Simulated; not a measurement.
# Timings for MgHf31O63: PBE, HSE06 and more

The system is a supercell of composition MgHf31O63. A run at the HSE06 level (95 atoms, 1×1×1 k mesh) took 24 s, on one NVIDIA H100 GPU and 4 threads of an AMD EPYC 7R13 (Zen 3). Every run below took under a minute.

Cell: 95 atoms, edges of 10.323, 10.425 and 10.705 Å, angles of 90°, 99.7° and 90°, 11.96 Å³ per atom. Single points with forces, run with an electronic-structure code. Settings: no spin polarisation. Each one ran with one NVIDIA H100 GPU and 4 threads of an AMD EPYC 7R13 (Zen 3).
- PBE (plane waves to 420 eV with PAW (an earlier set); 1×1×1 shifted mesh): 3.1 s; gap 3.47 eV, largest force 0.025 eV/Å
- r²SCAN (plane waves to 500 eV with PAW (an earlier set); 1×1×1 mesh): 4.0 s; gap 3.72 eV, largest force 0.219 eV/Å
- HSE06 (plane waves to 420 eV with PAW (an earlier set); 1×1×1 mesh): 24 s; gap 4.74 eV, largest force 0.335 eV/Å

No ratio to PBE is drawn for r²SCAN or HSE06, since the runs differ in settings.

Times are wall-clock times, each measured once on a shared host, where other jobs can slow it. Other jobs may have used the GPU too. The program was a development build of December 2026, and later builds may differ in speed. Gaps lie between the cell's highest filled and lowest empty level on the k mesh. The results hold for the settings shown, and need not be converged.
